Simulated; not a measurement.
Timings for Si2H3SF: BLYP, CCSD(T) and more

Si2H3SF (SMILES F[SiH]1[SiH2]S1) has 7 atoms, and is taken here as neutral and with spin multiplicity 1. A run at the CCSD(T)/def2-TZVPP level (199 basis functions) needed 45 s, on 2 threads of an Arm Neoverse V2.

Neighbour distances: Si–S 2.12 to 2.17 Å, Si–Si 2.24 Å, Si–F 1.60 Å, Si–H 1.48 Å. Single points, run with an electronic-structure code. Each one ran with 2 threads of an Arm Neoverse V2.

Method      Basis                       Energy (hartree)  Correlation energy (hartree)  HOMO–LUMO gap (eV)  Dipole (D)  Wall time  Notes
BLYP-D4     def2-TZVPP (199 functions)  −1078.98634       –                             4.86                –           1.9 s
revPBE-D4   def2-TZVPP (199 functions)  −1078.78092       –                             4.92                –           2.0 s
B97M-V      def2-TZVPP (199 functions)  −1078.71131       –                             5.34                –           8.5 s
r²SCAN-D4   def2-TZVPP (199 functions)  −1078.87563       –                             5.39                1.59        4.6 s      also forces
HSE06-D4    def2-TZVPP (199 functions)  −1078.49581       –                             6.02                –           3.3 s
PBE0-D4     def2-TZVPP (199 functions)  −1078.52066       –                             6.79                –           2.8 s
r²SCANh-D4  def2-TZVPP (199 functions)  −1078.86487       –                             6.08                –           5.5 s
B2PLYP      def2-TZVPP (199 functions)  −1078.56940       –                             –                   –           4.6 s      16 frozen orbitals
MP2         def2-QZVPP (357 functions)  −1077.49819       −0.71475                      –                   –           13 s       16 frozen orbitals
RPA@PBE     def2-TZVPP (199 functions)  −1077.78684       −1.09773                      –                   –           3.9 s      16 frozen orbitals
CCSD(T)     def2-TZVPP (199 functions)  −1077.47280       −0.72316                      –                   –           45 s       16 frozen orbitals

With matching settings and hardware, B2PLYP/def2-TZVPP took about 2.5 times as long as BLYP-D4/def2-TZVPP, RPA@PBE/def2-TZVPP about 2.1 times and CCSD(T)/def2-TZVPP about 24 times. No ratio to BLYP-D4/def2-TZVPP is drawn for r²SCAN-D4/def2-TZVPP or MP2/def2-QZVPP, since the runs differ in settings.

The CCSD(T)/def2-TZVPP run was launched with:
    dft run in.yaml --threads 2 --pin off --events-out ev --progress --plain --max-ram 4352MiB

Times are wall-clock times, each measured once on a shared host, where other jobs can slow it. The program was a development build of December 2026, and later builds may differ in speed. Unless noted, its times include a search for a lower state from other starts. Results belong to these settings; their convergence is not shown here.
